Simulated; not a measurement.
# GaNH4Cl2 at 2 levels of theory: results, times and hardware

GaNH4Cl2 has 8 atoms, and is taken here as neutral and with spin multiplicity 1. A geometry optimisation at the CAM-B3LYP-D4/def2-SVP level (102 basis functions) finished in 28 s, on 4 threads of an Arm Neoverse V1. Every run below took under five minutes.

Neighbour distances at the start include: Ga–Cl 2.14 Å, Ga–N 1.89 Å, Ga–H 1.54 Å, Cl–H 1.34 Å. No bond of normal length joins GaNH3Cl and HCl, which come within 2.25 Å. Geometry optimisation, computed with an electronic-structure code. Settings: def2-SVP (102 functions). CAM-B3LYP-D4 took 28 s on 4 threads of an Arm Neoverse V1. Result: energy −2902.10413 hartree, dipole 6.15 D.

Neighbour distances at the start include: Ga–Cl 2.15 Å, Ga–N 1.80 Å, Ga–H 1.57 Å, Cl–H 1.34 Å. No bond of normal length joins GaNH3Cl and HCl, which come within 1.86 Å. Geometry optimisation, computed with an electronic-structure code. Settings: def2-SVP (102 functions). r²SCAN took 1.7 min on 4 threads of an Arm Neoverse N1. Result: energy −2901.82070 hartree, dipole 1.91 D.

The CAM-B3LYP-D4 run was launched with `dft run input.yaml --threads 4 --pin off --max-ram 5120MiB --backend cpu --events-out ev --progress --plain --runs-dir out`.

Times are wall-clock times, each measured once on a host shared with other jobs, which makes it rough. The program was a development build of December 2026, and later builds may differ in speed. Unless noted, its times include a search for a lower state from other starts. The results hold for the settings shown, and need not be converged.
